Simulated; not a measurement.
# The cost of calculations on GeH4S4

GeH4S4 has 9 atoms, and is taken here with a charge of +1 and with spin multiplicity 2. A run at the CCSD(T)/def2-TZVPP level (272 basis functions) took 22 s, on one NVIDIA H100 GPU and 2 threads of an AMD EPYC 7R13 (Zen 3). Every run below took under a minute.

Neighbour distances: Ge–S 2.21 Å, S–H 1.34 Å. Single points, run with an electronic-structure code. Settings: unrestricted. Hardware for each run: one NVIDIA H100 GPU and 2 threads of an AMD EPYC 7R13 (Zen 3).

| Method | Basis | Energy (hartree) | Correlation energy (hartree) | Wall time | Notes |
| --- | --- | --- | --- | --- | --- |
| PBE-D4 | def2-TZVPP (272 functions) | −3671.03852 | – | 13 s |  |
| r²SCAN-D4 | def2-TZVPP (272 functions) | −3671.90665 | – | 22 s |  |
| B3LYP-D4 | def2-TZVPP (272 functions) | −3672.14341 | – | 13 s |  |
| PBE0-D4 | def2-TZVPP (272 functions) | −3671.20304 | – | 25 s |  |
| ωB97M-V | def2-TZVPP (272 functions) | −3671.78538 | – | 12 s |  |
| B2PLYP | def2-TZVPP (272 functions) | −3671.12267 | – | 9.1 s | 29 frozen orbitals |
| MP2 | def2-QZVPP (489 functions) | −3668.99791 | −1.24546 | 14 s | 29 frozen orbitals |
| CCSD(T) | def2-TZVPP (272 functions) | −3668.70653 | −1.04078 | 22 s | 29 frozen orbitals |

No ratio to PBE-D4/def2-TZVPP is drawn for the higher levels, because of different settings or searches for a lower state.

The CCSD(T)/def2-TZVPP run was launched with `dft run in.yaml --threads 2 --pin off --events-out ev --progress --plain --max-ram 20480MiB --backend cuda --devices 0, --max-vram 18GiB`.

Each time is the wall time of a single run on a shared host, where other jobs can slow it. Other jobs may have used the GPU too. The times of the program are those of a development build of December 2026. Unless noted, its times include a search for a lower state from other starts. Results belong to these settings; their convergence is not shown here.
